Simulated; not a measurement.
# How long does r²SCAN take for CH3LiOS?

CH3LiOS has 7 atoms, and is taken here as neutral and with spin multiplicity 1. A run at the r²SCAN-D4/def2-SVP level (70 basis functions) needed 1.4 s, on 2 threads of an Arm Neoverse V1. Every run below took under ten seconds.

Neighbour distances include: C–S 1.73 Å, C–O 1.20 Å, Li–O 1.91 Å, Li–C 2.24 Å. Single points, run with an electronic-structure code. Each run used 2 threads of an Arm Neoverse V1.

| Method | Basis | Energy (hartree) | Wall time | Notes |
| --- | --- | --- | --- | --- |
| r²SCAN-D4 | def2-SVP (70 functions) | −520.48159 | 1.4 s | no search from other starts |
| HF | STO-3G (27 functions) | −513.46346 | 0.10 s |  |

No cost ratio is given, since the runs differ in settings.

The r²SCAN-D4/def2-SVP run was launched with `dft run input.yaml --threads 2 --pin off --max-ram 4350MiB --events-out events.jsonl --progress --plain --runs-dir runs`.

Each time is the wall time of a single run on a host shared with other jobs, which makes it rough. The program was a development build of December 2026, and later builds may differ in speed. Unless noted, its times include a search for a lower state from other starts. The results hold for the settings shown, and need not be converged.
